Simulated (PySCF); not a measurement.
# ErH18O9: results and run times by method

ErH18O9 has 28 atoms, and is taken here with a charge of +3 and with spin multiplicity 1. A run at the PBE0 level (249 basis functions) finished in 5.3 min in PySCF, on 4 threads of an Arm Neoverse N1, building on an earlier run.

Neighbour distances: Er–O 2.44 to 2.49 Å, O–H 0.98 Å. Single points with forces, run with PySCF 2.14.0. Settings: Er lcecp-1-SVP with ECP57, O def2-SVP, H def2-SVP (249 functions); density fitting; 11 f electrons in the core, outside the multiplicity; started from an earlier run. Each one ran with 4 threads of an Arm Neoverse N1.
- M06-L: 3.5 min; energy −724.86233 hartree, HOMO–LUMO gap 8.21 eV
- HF: 3.8 min; energy −720.95699 hartree, HOMO–LUMO gap 17.73 eV
- PBE0: 5.3 min; energy −724.18268 hartree, HOMO–LUMO gap 9.95 eV
- TPSSh: 10 min; energy −724.87308 hartree, HOMO–LUMO gap 8.59 eV

No ratio to M06-L is drawn for PBE0 or TPSSh, because of a start from an earlier run.

The PBE0 run was launched with `OMP_NUM_THREADS=4 python run.py`.

Times are wall-clock times, each measured once on a shared host, where other jobs can slow it. Results belong to these settings; their convergence is not shown here.
